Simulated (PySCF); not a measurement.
# C4H9O2 at 2 levels of theory: results, times and hardware

C4H9O2 (SMILES CCC[OH+]C=O) has 15 atoms, and is taken here with a charge of +1 and with spin multiplicity 1. A TDDFT calculation at the PBE0/def2-SVPD level (198 basis functions) took 25 s in PySCF, on 1 thread of an Intel Xeon Platinum 8259CL (Cascade Lake). Every run below took under a minute.

Neighbour distances: C–O 1.16 to 1.52 Å, C–C 1.50 to 1.52 Å, O–H 0.98 Å, C–H 1.10 to 1.11 Å. TDDFT calculation with polarisability, run with PySCF 2.14.0 (with in-house routines). Settings: def2-SVPD (198 functions); density fitting. PBE0 (6 singlets) took 25 s on 1 thread of an Intel Xeon Platinum 8259CL (Cascade Lake). Result: lowest singlet excitation 6.10 eV, HOMO–LUMO gap 7.88 eV.

The geometry is the same as above. Single point, computed with PySCF 2.14.0 (with in-house routines). Settings: def2-TZVP (240 functions); density fitting. ωB97X-D3(BJ) took 18 s on 1 thread of an Intel Xeon Platinum 8259CL (Cascade Lake). Result: energy −308.21442 hartree, HOMO–LUMO gap 12.98 eV.

Times are wall-clock times, each measured once on a host shared with other jobs, which makes it rough. Results belong to these settings; their convergence is not shown here.
